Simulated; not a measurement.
What PBE and CCSD(T) cost for VH4

VH4 has 5 atoms, and is taken here with a charge of +1 and with spin multiplicity 1. A run at the CCSD(T)/def2-TZVPP level (120 basis functions) needed 3.4 s, on 4 threads of an Arm Neoverse V2, building on an earlier run. Every run below took under ten seconds.

Neighbour distances: V–H 1.63 Å. Single points, run with an electronic-structure code. Hardware for each run: 4 threads of an Arm Neoverse V2.

Method     Basis                       Energy (hartree)  Correlation energy (hartree)  HOMO–LUMO gap (eV)  Wall time  Notes
PBE-D4     def2-TZVP (69 functions)    −945.68945        –                             2.33                0.35 s     no search from other starts; started from an earlier run
r²SCAN-D4  def2-TZVP (69 functions)    −945.87987        –                             3.01                0.85 s     no search from other starts; started from an earlier run
PBE0-D4    def2-TZVP (69 functions)    −945.67721        –                             5.59                0.40 s
CCSD(T)    def2-TZVPP (120 functions)  −945.25214        −0.60839                      –                   3.4 s      5 frozen orbitals; no search from other starts; started from an earlier run

No ratio to PBE-D4/def2-TZVP is drawn for r²SCAN-D4/def2-TZVP, PBE0-D4/def2-TZVP or CCSD(T)/def2-TZVPP, because of different settings or a start from an earlier run.

The CCSD(T)/def2-TZVPP run was launched with:
    dft run in.yaml --threads 4 --pin off --events-out ev --progress --plain --max-ram 3916MiB

Times are wall-clock times, each measured once on a shared host, where other jobs can slow it. The program was a development build of December 2026, and later builds may differ in speed. Unless noted, its times include a search for a lower state from other starts. The results hold for the settings shown, and need not be converged.
